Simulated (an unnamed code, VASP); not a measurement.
# What PBE and HSE06 cost for NbRu3C

The system is a crystal of composition NbRu3C. A run at the HSE06 level (5 atoms, 4×4×4 k mesh) finished in 45 s in the unnamed code, on one NVIDIA H100 GPU and 2 threads of an AMD EPYC 7R13 (Zen 3).

Cell: 5 atoms, space group Pm-3m, edges of 4.065 Å, angles of 90°, 13.44 Å³ per atom. Single points with forces and stress, computed with the unnamed code. Settings: no spin polarisation.

| Method | Basis | k mesh | Gap (eV) | Pressure (GPa) | Wall time | Hardware | Notes |
| --- | --- | --- | --- | --- | --- | --- | --- |
| PBE | PAW, 420 eV | 4×4×4 | none | −3.4 | 2.2 s | 1 thread, Intel Xeon at 2.7 GHz |  |
| r²SCAN | PAW, 500 eV | 7×7×7 | none | −7.5 | 8.9 s | 2 threads, Arm Neoverse V2 | also bands on a path |
| HSE06 | PAW, 420 eV | 4×4×4 | none | −13.6 | 45 s | 1 × NVIDIA H100 + 2 threads, AMD EPYC 7R13 (Zen 3) | also bands on a path |
| PBE0 | PAW, 420 eV | 4×4×4 | none | −13.6 | 34 s | 1 × NVIDIA H100 + 2 threads, AMD EPYC 7R13 (Zen 3) |  |

No ratio to PBE is drawn for r²SCAN, HSE06 or PBE0, since the runs differ in hardware and settings.

The starting cell is the same as above. Relaxations of cell and atoms, computed with VASP 6.6.1. Settings: plane waves to 600 eV with PAW (C, Nb_sv, Ru_pv); a 7×7×7 k mesh; no spin polarisation. Hardware for each run: 1 MPI rank on an Intel Xeon.

| Method | Relaxed volume (Å³/atom) | Gap (eV) |
| --- | --- | --- |
| PBE | 13.27 | none |
| r²SCAN | 13.11 | none |

The cell relaxes to 13.11 Å³ per atom with r²SCAN, against 13.27 with PBE.

Each step of the r²SCAN (VASP) run was launched with `mpirun -np 1 vasp_std > vasp.out`.

Each time is the wall time of a single run on a shared host, where other jobs can slow it. Other jobs may have used the GPU too. The unnamed code was a development build of December 2026, and later builds may differ in speed. The results hold for the settings shown, and need not be converged.
